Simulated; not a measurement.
# C3H4BNO: results and run times by method

C3H4BNO (SMILES BC1OC1C#N) has 10 atoms, and is taken here as neutral and with spin multiplicity 1. A run at the CCSD(T)/def2-SVP level (104 basis functions) finished in 7.8 s, on 2 threads of an Intel Xeon Platinum 8375C (Ice Lake). Every run below took under ten seconds.

Neighbour distances include: C–O 1.40 to 1.45 Å, C–N 1.17 Å, C–C 1.46 to 1.51 Å, B–C 1.55 Å. Single points, computed with an electronic-structure code. Each one ran with 2 threads of an Intel Xeon Platinum 8375C (Ice Lake).

| Method | Basis | Energy (hartree) | Correlation energy (hartree) | Wall time | Notes |
| --- | --- | --- | --- | --- | --- |
| MP2 | def2-TZVPP (242 functions) | −270.93124 | −0.99254 | 5.4 s | 6 frozen orbitals |
| CCSD(T) | def2-SVP (104 functions) | −270.50084 | −0.87645 | 7.8 s | 6 frozen orbitals |

No cost ratio is given, since the runs differ in settings.

Another geometry was used too. Neighbour distances include: C–O 1.38 to 1.42 Å, C–N 1.14 Å, C–C 1.43 to 1.50 Å, B–C 1.56 Å. Single point, run with an electronic-structure code. Settings: def2-SVP (104 functions); no search from other starts. r²SCAN-D4 took 1.3 s on 2 threads of an Intel Xeon Platinum 8375C (Ice Lake). Result: energy −271.08401 hartree, HOMO–LUMO gap 4.46 eV.

The CCSD(T)/def2-SVP run was launched with `dft run input.yaml --threads 2 --pin off --max-ram 5220MiB --events-out events.jsonl --progress --plain --runs-dir runs`.

Times are wall-clock times, each measured once on a host shared with other jobs, which makes it rough. The program was a development build of December 2026, and later builds may differ in speed. Unless noted, its times include a search for a lower state from other starts. The results hold for the settings shown, and need not be converged.
